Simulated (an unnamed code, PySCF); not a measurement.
# Si4H10S at 4 levels of theory: results, times and hardware

Si4H10S (SMILES [SiH3][SiH2][SiH]([SiH3])S) has 15 atoms, and is taken here as neutral and with spin multiplicity 1. A run at the CCSD(T)/def2-SVP level (140 basis functions) finished in 16 s in the unnamed code, on 2 threads of an Intel Xeon at 2.7 GHz.

Neighbour distances: Si–S 2.17 Å, Si–Si 2.35 Å, S–H 1.35 Å, Si–H 1.49 to 1.50 Å. Single points, computed with the unnamed code. Hardware for each run: 2 threads of an Intel Xeon at 2.7 GHz.

| Method | Basis | Energy (hartree) | Correlation energy (hartree) | Wall time | Notes |
| --- | --- | --- | --- | --- | --- |
| MP2 | def2-TZVPP (350 functions) | −1559.84435 | −0.68573 | 15 s | 25 frozen orbitals |
| CCSD(T) | def2-SVP (140 functions) | −1559.26333 | −0.65463 | 16 s | 25 frozen orbitals |

No cost ratio is given, since the runs differ in settings.

Another geometry was used too. Neighbour distances: Si–S 2.19 Å, Si–Si 2.32 to 2.34 Å, S–H 1.32 Å, Si–H 1.46 to 1.47 Å. NMR calculation with field gradients and fields on a grid, computed with PySCF 2.14.0 (with in-house routines). Settings: pcSseg-1 (170 functions); density fitting. PBE0 result: mean H shielding 28.33 ppm, HOMO–LUMO gap 5.95 eV.

Neighbour distances: Si–S 2.19 Å, Si–Si 2.32 to 2.34 Å, S–H 1.32 Å, Si–H 1.46 to 1.47 Å. Single point, run with the unnamed code. Settings: def2-SVP (140 functions); no search from other starts. r²SCAN-D4 took 3.3 s on 2 threads of an Intel Xeon at 2.7 GHz. Result: energy −1561.56382 hartree, HOMO–LUMO gap 4.59 eV.

The CCSD(T)/def2-SVP run was launched with `dft run input.yaml --threads 2 --pin off --max-ram 5220MiB --events-out events.jsonl --progress --plain --runs-dir runs`.

Times are wall-clock times, each measured once on a shared host, where other jobs can slow it. The times of the unnamed code are those of a development build of December 2026. Unless noted, its times include a search for a lower state from other starts. Results belong to these settings; their convergence is not shown here.
